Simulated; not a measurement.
# How long does CCSDT(Q) take for MoCl?

MoCl has 2 atoms, and is taken here with a charge of +1 and with spin multiplicity 5, which need not be its ground state. A run at the CCSDT(Q)/def2-TZVPP level (98 basis functions) took 31 s, on one NVIDIA H100 GPU and 2 threads of an AMD EPYC 7R13 (Zen 3). Every run below took under five minutes.

Neighbour distances: Mo–Cl 2.64 Å. Single points, run with an electronic-structure code. Settings: core potential.

| Method | Basis | Energy (hartree) | Correlation energy (hartree) | Wall time | Hardware | Notes |
| --- | --- | --- | --- | --- | --- | --- |
| PBE | def2-TZVPP (98 functions) | −527.89221 | – | 6.5 s | 1 × NVIDIA H100 + 2 threads, AMD EPYC 7R13 (Zen 3) | unrestricted |
| r²SCAN | def2-TZVPP (98 functions) | −528.06807 | – | 11 s | 1 × NVIDIA H100 + 2 threads, AMD EPYC 7R13 (Zen 3) | unrestricted; also forces |
| HF | def2-TZVPP (98 functions) | −526.82841 | – | 10 s | 1 thread, AMD EPYC 7R13 (Zen 3) | unrestricted |
| B3LYP | def2-TZVPP (98 functions) | −528.09717 | – | 3.7 s | 1 × NVIDIA H100 + 2 threads, AMD EPYC 7R13 (Zen 3) | unrestricted |
| PBE0 | def2-TZVPP (98 functions) | −527.90257 | – | 3.2 s | 1 × NVIDIA H100 + 2 threads, AMD EPYC 7R13 (Zen 3) | unrestricted; also forces |
| ωB97M-V | def2-TZVPP (98 functions) | −527.95005 | – | 7.5 s | 1 × NVIDIA H100 + 2 threads, AMD EPYC 7R13 (Zen 3) | unrestricted; also forces |
| B2PLYP | def2-TZVPP (98 functions) | −527.75801 | – | 4.1 s | 1 × NVIDIA H100 + 2 threads, AMD EPYC 7R13 (Zen 3) | 9 frozen orbitals; unrestricted |
| RPA@PBE | def2-TZVPP (98 functions) | −527.28031 | −0.50665 | 12 s | 1 × NVIDIA H100 + 2 threads, AMD EPYC 7R13 (Zen 3) | 9 frozen orbitals; unrestricted |
| SC-NEVPT2(4,6) | def2-SVP (49 functions) | −526.82261 | – | 17 s | 1 thread, Arm Neoverse V1 | frozen core; restricted open-shell |
| CCSD(T) | def2-TZVPP (98 functions) | −527.12429 | −0.29588 | 35 s | 1 × NVIDIA H100 + 2 threads, AMD EPYC 7R13 (Zen 3) | 9 frozen orbitals; unrestricted |
| CCSD(T) | def2-QZVPP (151 functions) | −527.16425 | −0.32105 | 63 s | 1 × NVIDIA H100 + 2 threads, AMD EPYC 7R13 (Zen 3) | 9 frozen orbitals; unrestricted |
| CCSDT(Q) | def2-TZVPP (98 functions) | −527.12735 | −0.29894 | 31 s | 1 × NVIDIA H100 + 2 threads, AMD EPYC 7R13 (Zen 3) | 9 frozen orbitals; unrestricted |

No ratio to PBE/def2-TZVPP is drawn for the higher levels, because of different hardware or settings or searches for a lower state. ⟨S²⟩ of the unrestricted determinant reaches 6.28, against 6.00 for a pure spin state. CCSDT(Q)/def2-TZVPP lies 3.06 millihartree below CCSD(T)/def2-TZVPP.

The CCSDT(Q)/def2-TZVPP run was launched with `dft run in.yaml --threads 2 --pin off --events-out ev --progress --plain --max-ram 16896MiB --backend cuda --devices 0, --max-vram 18GiB`.

Times are wall-clock times, each measured once on a host shared with other jobs, which makes it rough. Other jobs may have used the GPU too. The program was a development build of December 2026, and later builds may differ in speed. Unless noted, its times include a search for a lower state from other starts. Results belong to these settings; their convergence is not shown here.
